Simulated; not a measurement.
# What PBE and PBE0 cost for GeSi2H8

GeSi2H8 has 11 atoms, and is taken here as neutral and with spin multiplicity 3, which need not be its ground state. A run at the PBE0-D4/def2-TZVP level (170 basis functions) finished in 4.8 s, on 4 threads of an Arm Neoverse V2. Every run below took under ten seconds.

Neighbour distances: Ge–Si 2.39 Å, Ge–H 1.55 Å, Si–H 1.51 Å. Single points, computed with an electronic-structure code. Settings: def2-TZVP (170 functions); unrestricted; no search from other starts. Each run used 4 threads of an Arm Neoverse V2.

| Method | Energy (hartree) | Wall time | Notes |
| --- | --- | --- | --- |
| PBE-D4 | −2659.97593 | 2.7 s | started from an earlier run |
| r²SCAN-D4 | −2660.53047 | 7.0 s | started from an earlier run |
| PBE0-D4 | −2660.08733 | 4.8 s |  |

No ratio to PBE-D4 is drawn for r²SCAN-D4 or PBE0-D4, because of different settings or a start from an earlier run.

The PBE0-D4 run was launched with `dft run in.yaml --threads 4 --pin off --events-out ev --progress --plain --max-ram 3916MiB`.

Times are wall-clock times, each measured once on a shared host, where other jobs can slow it. The times of the program are those of a development build of December 2026. Results belong to these settings; their convergence is not shown here.
